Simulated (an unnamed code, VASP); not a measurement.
# The cost of calculations on LuAlP2

The system is a crystal of composition LuAlP2. A relaxation of cell and atoms at the r²SCAN+rVV10 level (8 atoms, 6×6×6 k mesh) took 50 s in the unnamed code, on 4 threads of an Arm Neoverse V2.

Starting cell: 8 atoms, space group I4_1/amd, edges of 6.372 Å, angles of 130°, 130° and 73.4°, 18.53 Å³ per atom. Relaxation of cell and atoms, run with the unnamed code. Settings: plane waves to 500 eV with PAW; a 6×6×6 k mesh; no spin polarisation. r²SCAN+rVV10 took 50 s on 4 threads of an Arm Neoverse V2. Result: relaxed volume 18.84 Å³/atom, no gap.

The cell is the same as at the start above. Single point with forces, stress and fields on a grid, run with VASP 6.6.1. Settings: plane waves to 600 eV with PAW (Al, Lu, P); a 6×6×6 k mesh; no spin polarisation; PBEsol. Result: no gap, pressure 0.3 GPa, largest force 0.015 eV/Å.

The r²SCAN+rVV10 run was launched with `dft run input.yaml --threads 4 --pin off --max-ram 4608MiB --backend cpu --events-out ev --progress --plain --runs-dir out`.

Each time is the wall time of a single run on a shared host, where other jobs can slow it. The times of the unnamed code are those of a development build of December 2026. Results belong to these settings; their convergence is not shown here.
